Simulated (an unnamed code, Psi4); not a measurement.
# What PBE and CCSD(T) cost for CH3InO

CH3InO has 6 atoms, and is taken here as neutral and with spin multiplicity 1. A run at the CCSD(T)/def2-TZVPP level (154 basis functions) needed 13 s in the unnamed code, on 4 threads of an AMD EPYC 7B13 (Zen 3), building on an earlier run.

Neighbour distances: In–C 2.52 Å, C–O 1.13 Å, In–H 1.74 Å. Single points, computed with the unnamed code. Settings: no search from other starts. Each one ran with 4 threads of an AMD EPYC 7B13 (Zen 3).

| Method | Basis | Energy (hartree) | Correlation energy (hartree) | HOMO–LUMO gap (eV) | Dipole (D) | Wall time | Notes |
| --- | --- | --- | --- | --- | --- | --- | --- |
| BLYP-D4 | def2-TZVP (130 functions) | −305.20159 | – | 3.69 | – | 0.75 s | core potential; started from an earlier run |
| PBE-D4 | def2-TZVP (130 functions) | −305.13014 | – | 3.68 | – | 0.70 s | core potential; started from an earlier run |
| B97M-V | def2-TZVP (130 functions) | −305.25075 | – | 4.31 | – | 2.0 s | core potential; started from an earlier run |
| r²SCAN-D4 | def2-TZVP (130 functions) | −305.26896 | – | 4.16 | 1.63 | 1.4 s | core potential; started from an earlier run; also forces |
| HF | STO-3G (40 functions) | −5795.82736 | – | 14.27 | – | 0.20 s |  |
| B3LYP-D4 | def2-TZVP (130 functions) | −305.34029 | – | 5.50 | – | 0.85 s | core potential; started from an earlier run |
| PBE0-D4 | def2-TZVP (130 functions) | −305.12861 | – | 5.97 | – | 0.80 s | core potential; started from an earlier run |
| ωB97X-V | def2-TZVP (130 functions) | −305.20589 | – | 10.71 | – | 2.0 s | core potential; started from an earlier run |
| B2PLYP | def2-TZVP (130 functions) | −304.96336 | – | – | – | 1.6 s | 6 frozen orbitals; core potential; started from an earlier run |
| MP2 | def2-TZVP (130 functions) | −304.35717 | −0.65821 | – | – | 0.85 s | 6 frozen orbitals; core potential; started from an earlier run |
| RPA@PBE | def2-TZVP (130 functions) | −304.66563 | −1.01556 | – | – | 1.5 s | 6 frozen orbitals; core potential; started from an earlier run |
| CCSD(T) | def2-TZVPP (154 functions) | −304.40820 | −0.70888 | – | – | 13 s | 6 frozen orbitals; core potential; started from an earlier run |

No ratio to PBE-D4/def2-TZVP is drawn for the higher levels, because of different settings or a start from an earlier run.

Another geometry was used too. Neighbour distances: In–C 2.44 Å, C–O 1.12 Å, In–H 1.70 Å. Single points, run with Psi4 1.11.

| Method | Basis | Energy (hartree) | Correlation energy (hartree) | HOMO–LUMO gap (eV) | Dipole (D) | Notes |
| --- | --- | --- | --- | --- | --- | --- |
| BLYP | def2-TZVP (130 functions) | −305.19220 | – | 3.80 | 1.66 | core potential; also forces |
| HF | def2-SVP (69 functions) | −303.54915 | – | 13.08 | 1.68 | core potential; also forces |
| HSE06 | def2-SVP (69 functions) | −304.99093 | – | 5.29 | 1.90 | core potential; also forces |
| DSD-PBEP86 | def2-SVP (69 functions) | −304.43455 | – | – | – | 6 frozen orbitals; core potential; density fitting for correlation |
| MP3 | def2-SVP (69 functions) | −303.96052 | −0.41137 | – | – | 6 frozen orbitals; core potential |
| CCSD(T) | STO-3G (40 functions) | −5796.02600 | −0.19267 | – | – | 20 frozen orbitals |

No ratio to BLYP/def2-TZVP is drawn for the higher levels, since the runs differ in hardware or settings.

The CCSD(T)/def2-TZVPP run was launched with `dft run in.yaml --threads 4 --pin off --events-out ev --progress --plain --max-ram 3916MiB`.

Each time is the wall time of a single run on a host shared with other jobs, which makes it rough. The times of the unnamed code are those of a development build of December 2026. Results belong to these settings; their convergence is not shown here.
